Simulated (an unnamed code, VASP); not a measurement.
# ScAlH6 at 2 levels of theory: results, times and hardware

The system is a crystal of composition ScAlH6. A relaxation of cell and atoms at the r²SCAN+rVV10 level (8 atoms, 8×6×6 k mesh) took 12 min in VASP, with 1 MPI rank on an Intel Xeon.

Starting cell: 8 atoms, space group P-6m2, edges of 3.233, 4.273 and 4.273 Å, angles of 60°, 90° and 90°, 6.39 Å³ per atom. Relaxation of cell and atoms, computed with VASP 6.6.1. Settings: plane waves to 600 eV with PAW (Al, H, Sc_sv); an 8×6×6 k mesh; no spin polarisation. r²SCAN+rVV10 took 12 min with 1 MPI rank on an Intel Xeon. Result: relaxed volume 6.47 Å³/atom, no gap.

The time of r²SCAN+rVV10 includes a first step with PBE, which took 33 s.

Starting cell: 8 atoms, space group Amm2, edges of 3.829, 4.897 and 4.897 Å, angles of 63.3°, 90° and 90°, 10.25 Å³ per atom. Relaxation of cell and atoms, computed with the unnamed code. Settings: plane waves to 420 eV with PAW; a 6×6×6 k mesh; no spin polarisation; PBEsol. Result: relaxed volume 6.39 Å³/atom, no gap.

Each step of the r²SCAN+rVV10 run was launched with `mpirun -np 1 vasp_std > vasp.out`.

Each time is the wall time of a single run on a host shared with other jobs, which makes it rough. The unnamed code was a development build of December 2026. Results belong to these settings; their convergence is not shown here.
